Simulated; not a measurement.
# CH4BrSiSn: results and run times by method

CH4BrSiSn has 8 atoms, and is taken here with a charge of +1 and with spin multiplicity 1. A run at the r²SCAN-D4/def2-SVP level (110 basis functions) took 2.2 s, on 2 threads of an Arm Neoverse V1.

Neighbour distances include: Sn–Br 2.53 Å, Si–Br 2.82 Å, Si–C 1.74 Å, Sn–H 1.89 Å. Single points, computed with an electronic-structure code. Each run used 2 threads of an Arm Neoverse V1.

| Method | Basis | Energy (hartree) | Wall time | Notes |
| --- | --- | --- | --- | --- |
| r²SCAN-D4 | def2-SVP (110 functions) | −3117.70307 | 2.2 s | no search from other starts; core potential |
| HF | STO-3G (63 functions) | −8833.00376 | 0.64 s |  |

No cost ratio is given, since the runs differ in settings.

The r²SCAN-D4/def2-SVP run was launched with `dft run input.yaml --threads 2 --pin off --max-ram 4350MiB --events-out events.jsonl --progress --plain --runs-dir runs`.

Times are wall-clock times, each measured once on a shared host, where other jobs can slow it. The times of the program are those of a development build of December 2026. Unless noted, its times include a search for a lower state from other starts. The results hold for the settings shown, and need not be converged.
